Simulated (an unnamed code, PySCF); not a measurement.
# C4H10Ge: results and run times by method

C4H10Ge (SMILES CCC=[CH][GeH3]) has 15 atoms, and is taken here as neutral and with spin multiplicity 1. A run at the RPA@PBE/def2-QZVPP level (617 basis functions) took 59 s in the unnamed code, on 4 threads of an Arm Neoverse V2.

Neighbour distances: Ge–C 1.95 Å, C–C 1.33 to 1.53 Å, Ge–H 1.49 to 1.50 Å, C–H 1.08 to 1.09 Å. Single points, computed with the unnamed code. Each one ran with 4 threads of an Arm Neoverse V1.
- r²SCAN-D4 (def2-SVP, 138 functions; no search from other starts): 1.7 s; energy −2234.92669 hartree
- HF (STO-3G, 48 functions): 0.20 s; energy −2207.18721 hartree

No ratio is drawn from the two times, since the runs differ in settings.

Another geometry was used too. Neighbour distances: Ge–C 1.93 Å, C–C 1.34 to 1.53 Å, Ge–H 1.54 Å, C–H 1.10 to 1.11 Å. TDDFT calculation with polarisability, computed with PySCF 2.14.0 (with in-house routines). Settings: def2-SVPD (198 functions); density fitting; continuum solvent, dichloromethane; B3LYP (6 singlets). Result: lowest singlet excitation 6.58 eV, HOMO–LUMO gap 6.88 eV.

Neighbour distances: Ge–C 1.95 Å, C–C 1.33 to 1.53 Å, Ge–H 1.49 to 1.50 Å, C–H 1.08 to 1.09 Å. Single point, run with the unnamed code. Settings: def2-QZVPP (617 functions). RPA@PBE (13 frozen orbitals) took 59 s on 4 threads of an Arm Neoverse V2. Result: energy −2234.62849 hartree, correlation energy −1.96733 hartree.

The RPA@PBE/def2-QZVPP run was launched with `dft run input.yaml --threads 4 --pin off --max-ram 10800MiB --backend cpu --events-out ev --progress --plain --runs-dir out`.

Times are wall-clock times, each measured once on a host shared with other jobs, which makes it rough. The unnamed code was a development build of December 2026, and later builds may differ in speed. Unless noted, its times include a search for a lower state from other starts. The results hold for the settings shown, and need not be converged.
